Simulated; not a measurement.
# CH6AlFGe at 2 levels of theory: results, times and hardware

CH6AlFGe has 10 atoms, and is taken here with a charge of −1 and with spin multiplicity 2. A run at the r²SCAN50/def2-TZVPD level (228 basis functions) finished in 30 s, on 4 threads of an Arm Neoverse V2. Every run below took under a minute.

Neighbour distances include: Al–Ge 2.47 Å, Al–F 1.66 Å, Al–C 1.94 Å, Ge–H 1.54 Å. Single points, computed with an electronic-structure code. Each run used 4 threads of an Arm Neoverse V2.

| Method | Basis | Energy (hartree) | Wall time | Notes |
| --- | --- | --- | --- | --- |
| r²SCAN50 | def2-TZVPD (228 functions) | −2460.96399 | 30 s | restricted open-shell |
| ωB97 | 6-31G (70 functions) | −2460.73216 | 16 s | unrestricted; also forces |

No cost ratio is given, since the runs differ in settings.

The r²SCAN50/def2-TZVPD run was launched with `dft run in.yaml --threads 4 --pin off --events-out ev --progress --plain --max-ram 10444MiB`.

Times are wall-clock times, each measured once on a host shared with other jobs, which makes it rough. The times of the program are those of a development build of December 2026. Unless noted, its times include a search for a lower state from other starts. Results belong to these settings; their convergence is not shown here.
